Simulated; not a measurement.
# In4P4 at 6 levels of theory: results, times and hardware

In4P4 has 8 atoms, and is taken here as neutral and with spin multiplicity 1. A run at the CCSD(T)/def2-SVP level (176 basis functions) took 1.8 min, on 4 threads of an Intel Xeon Platinum 8259CL (Cascade Lake), building on an earlier run. Every run below took under five minutes.

Neighbour distances: In–In 3.10 to 3.49 Å, In–P 2.56 to 3.05 Å, P–P 2.09 to 2.41 Å. Single points, run with an electronic-structure code. Settings: no search from other starts; core potential; started from an earlier run. Each run used 4 threads of an Intel Xeon Platinum 8259CL (Cascade Lake).

| Method | Basis | Energy (hartree) | Correlation energy (hartree) | HOMO–LUMO gap (eV) | Dipole (D) | Wall time | Notes |
| --- | --- | --- | --- | --- | --- | --- | --- |
| PBE-D4 | def2-TZVP (348 functions) | −2125.65133 | – | 0.70 | 1.90 | 10 s | also forces |
| r²SCAN-D4 | def2-TZVP (348 functions) | −2126.40134 | – | 0.80 | – | 16 s |  |
| HSE06-D4 | def2-TZVP (348 functions) | −2125.69189 | – | 1.19 | – | 23 s |  |
| PBE0-D4 | def2-TZVP (348 functions) | −2125.72081 | – | 1.88 | – | 25 s |  |
| r²SCANh-D4 | def2-TZVP (348 functions) | −2126.33145 | – | 1.26 | – | 28 s |  |
| CCSD(T) | def2-SVP (176 functions) | −2120.36955 | −0.91744 | – | – | 1.8 min | 36 frozen orbitals |

No ratio to PBE-D4/def2-TZVP is drawn for the higher levels, since the runs differ in settings.

The CCSD(T)/def2-SVP run was launched with `dft run in.yaml --threads 4 --pin off --events-out ev --progress --plain --max-ram 4787MiB`.

Each time is the wall time of a single run on a host shared with other jobs, which makes it rough. The program was a development build of December 2026, and later builds may differ in speed. The results hold for the settings shown, and need not be converged.
